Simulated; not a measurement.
# TaSiAs at 4 levels of theory: results, times and hardware

The system is a crystal of composition TaSiAs. A run at the HSE06 level (6 atoms, 4×4×2 k mesh) finished in 3.7 min, on one NVIDIA H100 GPU and 2 threads of an AMD EPYC 7R13 (Zen 3). Every run below took under five minutes.

Cell: 6 atoms, space group P4/nmm, edges of 3.509, 3.509 and 7.846 Å, angles of 90°, 16.10 Å³ per atom. Single points with forces and stress, computed with an electronic-structure code. Settings: no spin polarisation.

| Method | Basis | k mesh | Gap (eV) | Pressure (GPa) | Largest force (eV/Å) | Wall time | Hardware | Notes |
| --- | --- | --- | --- | --- | --- | --- | --- | --- |
| PBE | PAW, 420 eV | 8×8×4 | none | 2.3 | 0.126 | 5.5 s | 2 threads, AMD EPYC 7R13 (Zen 3) | also bands on a path |
| r²SCAN | PAW, 500 eV | 6×6×4 | none | 0.0 | 0.000 | 8.0 s | 2 threads, Arm Neoverse V2 |  |
| HSE06 | PAW, 420 eV | 4×4×2 | none | −1.8 | 0.198 | 3.7 min | 1 × NVIDIA H100 + 2 threads, AMD EPYC 7R13 (Zen 3) | also bands on a path |
| PBE0 | PAW, 420 eV | 4×4×2 | none | −1.8 | 0.195 | 50 s | 1 × NVIDIA H100 + 2 threads, AMD EPYC 7R13 (Zen 3) |  |

No ratio to PBE is drawn for r²SCAN, HSE06 or PBE0, since the runs differ in hardware and settings.

Starting cell: 6 atoms, space group P4/nmm, edges of 3.499, 3.499 and 7.857 Å, angles of 90°, 16.03 Å³ per atom. Relaxations of cell and atoms, computed with an electronic-structure code. Settings: an 8×8×4 k mesh; no spin polarisation. Hardware for each run: 2 threads of an Intel Xeon 6975P-C (Granite Rapids).

| Method | Basis | Relaxed volume (Å³/atom) | Gap (eV) | Wall time |
| --- | --- | --- | --- | --- |
| PBE | PAW, 420 eV | 16.32 | none | 17 s |
| r²SCAN | PAW, 500 eV | 16.09 | none | 30 s |

No ratio is drawn from the two times, since the runs differ in settings.

The r²SCAN (relaxation) run was launched with `dft run input.yaml --threads 2 --pin off --max-ram 5632MiB --backend cpu --events-out ev --progress --plain --runs-dir out`.

Each time is the wall time of a single run on a host shared with other jobs, which makes it rough. Other jobs may have used the GPU too. The times of the program are those of a development build of December 2026. The results hold for the settings shown, and need not be converged.
